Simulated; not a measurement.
# What PBE and CCSD(T) cost for CH2ISi

CH2ISi has 5 atoms, and is taken here with a charge of +1 and with spin multiplicity 1. A run at the CCSD(T)/def2-TZVPP level (151 basis functions) finished in 34 s, on 2 threads of an Arm Neoverse V1. Every run below took under a minute.

Neighbour distances include: Si–I 2.91 Å, C–I 2.04 Å, Si–C 1.79 Å, Si–H 1.51 Å. Single points, run with an electronic-structure code. Settings: def2-TZVPP (151 functions); core potential. Each one ran with 2 threads of an Arm Neoverse V1.

| Method | Energy (hartree) | Correlation energy (hartree) | HOMO–LUMO gap (eV) | Wall time | Notes |
| --- | --- | --- | --- | --- | --- |
| PBE-D4 | −625.93736 | – | – | 1.6 s |  |
| r²SCAN-D4 | −626.20136 | – | – | 3.2 s |  |
| B3LYP-D4 | −626.25978 | – | – | 2.5 s |  |
| PBE0-D4 | −625.97882 | – | 3.29 | 2.0 s |  |
| ωB97M-V | −626.07494 | – | – | 7.5 s |  |
| CCSD(T) | −625.03036 | −0.77439 | – | 34 s | 10 frozen orbitals |

With matching settings and hardware, r²SCAN-D4 took about 1.9 times as long as PBE-D4, ωB97M-V about 4.6 times and CCSD(T) about 21 times.

The CCSD(T) run was launched with `dft run in.yaml --threads 2 --pin off --events-out ev --progress --plain --max-ram 4352MiB`.

Times are wall-clock times, each measured once on a host shared with other jobs, which makes it rough. The program was a development build of December 2026, and later builds may differ in speed. Unless noted, its times include a search for a lower state from other starts. The results hold for the settings shown, and need not be converged.
